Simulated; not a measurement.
How long does CCSD(T) take for C8S?

C8S has 9 atoms, and is taken here with a charge of +1 and with spin multiplicity 2. A run at the CCSD(T)/def2-SVP level (130 basis functions) needed 85 s, on 4 threads of an Arm Neoverse V2, building on an earlier run. Every run below took under five minutes.

Neighbour distances: C–S 1.53 Å, C–C 1.26 to 1.32 Å. Single points, run with an electronic-structure code. Settings: unrestricted; no search from other starts; started from an earlier run. Hardware for each run: 4 threads of an Arm Neoverse V2.

Method    Basis                      Energy (hartree)  Correlation energy (hartree)  Wall time  Notes
LDA       def2-TZVP (285 functions)  −698.39047        –                             10 s
PBE-D4    def2-TZVP (285 functions)  −702.01804        –                             58 s       also forces
HF        def2-TZVP (285 functions)  −700.02102        –                             30 s
HSE06-D4  def2-TZVP (285 functions)  −701.99554        –                             41 s
PBE0-D4   def2-TZVP (285 functions)  −702.01555        –                             52 s
MP2       def2-TZVP (285 functions)  −701.12730        −1.10627                      44 s       13 frozen orbitals
CCSD(T)   def2-SVP (130 functions)   −700.63492        −1.09735                      85 s       13 frozen orbitals

No ratio to PBE-D4/def2-TZVP is drawn for the higher levels, since the runs differ in settings. ⟨S²⟩ of the unrestricted determinant reaches 3.12, against 0.75 for a pure spin state. The T1 diagnostic reaches 0.078, so coupled cluster is less dependable here than usual.

The CCSD(T)/def2-SVP run was launched with:
    dft run in.yaml --threads 4 --pin off --events-out ev --progress --plain --max-ram 4787MiB

Each time is the wall time of a single run on a shared host, where other jobs can slow it. The program was a development build of December 2026, and later builds may differ in speed. Results belong to these settings; their convergence is not shown here.
